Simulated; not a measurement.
The cost of calculations on CH7OPSi

CH7OPSi (SMILES C[SiH](O)P) has 11 atoms, and is taken here as neutral and with spin multiplicity 1. A run at the CCSD(T)/def2-TZVPP level (244 basis functions) took 96 s, on 4 threads of an Arm Neoverse V1. Every run below took under five minutes.

Neighbour distances include: Si–P 2.26 Å, Si–O 1.65 Å, Si–C 1.86 Å, P–H 1.42 Å. Single points, run with an electronic-structure code. Each run used 4 threads of an Arm Neoverse V1.

Method     Basis                       Energy (hartree)  Correlation energy (hartree)  HOMO–LUMO gap (eV)  Dipole (D)  Wall time  Notes
PBE-D4     def2-TZVPP (244 functions)  −748.07524        –                             5.73                1.64        2.4 s      also forces
r²SCAN-D4  def2-TZVPP (244 functions)  −748.40808        –                             6.27                1.69        4.7 s      also forces
PBE0-D4    def2-TZVPP (244 functions)  −748.14414        –                             7.77                –           3.0 s
ωB97M-V    def2-TZVPP (244 functions)  −748.42140        –                             11.37               1.62        11 s       also forces
ωB97X-V    def2-TZVPP (244 functions)  −748.38470        –                             11.94               –           7.5 s
B2PLYP     def2-TZVPP (244 functions)  −748.18507        –                             –                   –           5.5 s      12 frozen orbitals
MP2        def2-QZVPP (464 functions)  −747.39673        −0.75669                      –                   –           20 s       12 frozen orbitals
CCSD(T)    def2-TZVPP (244 functions)  −747.39768        −0.78241                      –                   –           96 s       12 frozen orbitals

On like hardware and at like settings, r²SCAN-D4/def2-TZVPP took about 2.0 times as long as PBE-D4/def2-TZVPP, and ωB97M-V/def2-TZVPP about 4.7 times. No ratio to PBE-D4/def2-TZVPP is drawn for the other higher levels, since the runs differ in settings.

The CCSD(T)/def2-TZVPP run was launched with:
    dft run in.yaml --threads 4 --pin off --events-out ev --progress --plain --max-ram 10444MiB

Times are wall-clock times, each measured once on a shared host, where other jobs can slow it. The times of the program are those of a development build of December 2026. Unless noted, its times include a search for a lower state from other starts. The results hold for the settings shown, and need not be converged.
